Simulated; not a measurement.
# How long does CCSD(T) take for B4N4?

B4N4 has 8 atoms, and is taken here with a charge of +1 and with spin multiplicity 2. A run at the CCSD(T)/def2-SVP level (112 basis functions) finished in 26 s, on 4 threads of an Arm Neoverse V2, building on an earlier run. Every run below took under a minute.

Neighbour distances: B–N 1.27 to 1.41 Å. Single points, computed with an electronic-structure code. Settings: unrestricted; no search from other starts; started from an earlier run. Each one ran with 4 threads of an Arm Neoverse V2.

| Method | Basis | Energy (hartree) | Correlation energy (hartree) | Wall time | Notes |
| --- | --- | --- | --- | --- | --- |
| LDA | def2-TZVP (248 functions) | −315.36125 | – | 1.4 s |  |
| PBE-D4 | def2-TZVP (248 functions) | −317.82888 | – | 3.3 s | also forces |
| r²SCAN-D4 | def2-TZVP (248 functions) | −318.05795 | – | 6.5 s |  |
| PBE0-D4 | def2-TZVP (248 functions) | −317.84146 | – | 5.0 s |  |
| ωB97M-V | def2-TZVP (248 functions) | −318.14266 | – | 12 s |  |
| ωB97X-V | def2-TZVP (248 functions) | −318.11795 | – | 11 s |  |
| MP2 | def2-TZVP (248 functions) | −317.44423 | −0.95761 | 3.8 s | 8 frozen orbitals |
| CCSD(T) | def2-SVP (112 functions) | −316.98719 | −0.85549 | 26 s | 8 frozen orbitals |

No ratio to PBE-D4/def2-TZVP is drawn for the higher levels, since the runs differ in settings. ⟨S²⟩ of the unrestricted determinant reaches 1.80, against 0.75 for a pure spin state.

The CCSD(T)/def2-SVP run was launched with `dft run in.yaml --threads 4 --pin off --events-out ev --progress --plain --max-ram 4787MiB`.

Times are wall-clock times, each measured once on a shared host, where other jobs can slow it. The program was a development build of December 2026, and later builds may differ in speed. The results hold for the settings shown, and need not be converged.
